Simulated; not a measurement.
# How long does r²SCAN take for ZrNbO4?

The system is a periodic cell of composition ZrNbO4. A run at the r²SCAN level (12 atoms, 6×6×6 k mesh) finished in 6.7 min, on 1 thread of an Intel Xeon Platinum 8488C (Sapphire Rapids). Every run below took under ten minutes.

Cell: 12 atoms, space group P-1, edges of 4.958, 5.242 and 5.750 Å, angles of 87.7°, 88.9° and 86.2°, 12.41 Å³ per atom. Single points with forces and stress, computed with an electronic-structure code. Settings: no spin polarisation. Hardware for each run: 1 thread of an Intel Xeon Platinum 8488C (Sapphire Rapids).
- PBE (plane waves to 420 eV with PAW; 4×4×2 mesh): 8.1 s; gap 0.66 eV, pressure 0.0 GPa, largest force 0.028 eV/Å
- r²SCAN (plane waves to 500 eV with PAW; 6×6×6 mesh; also bands on a path, DOS, populations and fields on a grid): 6.7 min; gap 0.92 eV, pressure −3.7 GPa, largest force 0.128 eV/Å

No ratio is drawn from the two times, since the runs differ in settings.

The r²SCAN run was launched with `dft run input.yaml --threads 1 --pin off --max-ram 2560MiB --backend cpu --events-out ev --progress --plain --runs-dir out`.

Each time is the wall time of a single run on a shared host, where other jobs can slow it. The program was a development build of December 2026, and later builds may differ in speed. Gaps are read on the k mesh, which can miss the band edges. The results hold for the settings shown, and need not be converged.
